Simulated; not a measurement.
# Timings for AlN2H6: B3LYP and PBE0

AlN2H6 has 9 atoms, and is taken here as neutral and with spin multiplicity 2. A geometry optimisation at the PBE0-D4/6-31G* level (61 basis functions) needed 18 s, on 1 thread of an AMD EPYC 9R45 (Zen 5). Every run below took under five minutes.

Neighbour distances at the start: Al–N 1.83 to 2.10 Å, Al–H 1.62 Å, N–H 1.01 to 1.04 Å. Geometry optimisation, computed with an electronic-structure code. Settings: 6-31G* (61 functions); unrestricted. PBE0-D4 took 18 s on 1 thread of an AMD EPYC 9R45 (Zen 5). Result: energy −355.28276 hartree, dipole 4.22 D.

Neighbour distances at the start: Al–N 1.83 to 2.13 Å, Al–H 1.62 Å, N–H 1.01 to 1.04 Å. Geometry optimisation, computed with an electronic-structure code. Settings: 6-31G* (61 functions); unrestricted. B3LYP-D4 took 81 s on 1 thread of an Arm Neoverse V1. Result: energy −355.55689 hartree, dipole 4.25 D.

The PBE0-D4 run was launched with `dft run input.yaml --threads 1 --pin off --max-ram 2048MiB --backend cpu --events-out ev --progress --plain --runs-dir out`.

Times are wall-clock times, each measured once on a shared host, where other jobs can slow it. The program was a development build of December 2026, and later builds may differ in speed. Unless noted, its times include a search for a lower state from other starts. Results belong to these settings; their convergence is not shown here.
